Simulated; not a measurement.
# The cost of calculations on AlBSi2H5F

AlBSi2H5F has 10 atoms, and is taken here as neutral and with spin multiplicity 1. A run at the r²SCAN-D4/def2-SVP level (107 basis functions) took 1.1 s, on 2 threads of an Intel Xeon 6975P-C (Granite Rapids). Every run below took under ten seconds.

Neighbour distances include: Al–Si 2.46 Å, Al–F 1.68 Å, B–Si 1.84 to 1.95 Å, Si–H 1.47 to 1.50 Å. Single points, computed with an electronic-structure code. Each one ran with 2 threads of an Intel Xeon 6975P-C (Granite Rapids).

| Method | Basis | Energy (hartree) | HOMO–LUMO gap (eV) | Wall time | Notes |
| --- | --- | --- | --- | --- | --- |
| r²SCAN-D4 | def2-SVP (107 functions) | −948.53886 | 2.02 | 1.1 s | no search from other starts |
| HF | STO-3G (42 functions) | −935.35022 | – | 0.18 s |  |

No ratio is drawn from the two times, since the runs differ in settings.

The r²SCAN-D4/def2-SVP run was launched with `dft run input.yaml --threads 2 --pin off --max-ram 4350MiB --events-out events.jsonl --progress --plain --runs-dir runs`.

Times are wall-clock times, each measured once on a host shared with other jobs, which makes it rough. The times of the program are those of a development build of December 2026. Unless noted, its times include a search for a lower state from other starts. Results belong to these settings; their convergence is not shown here.
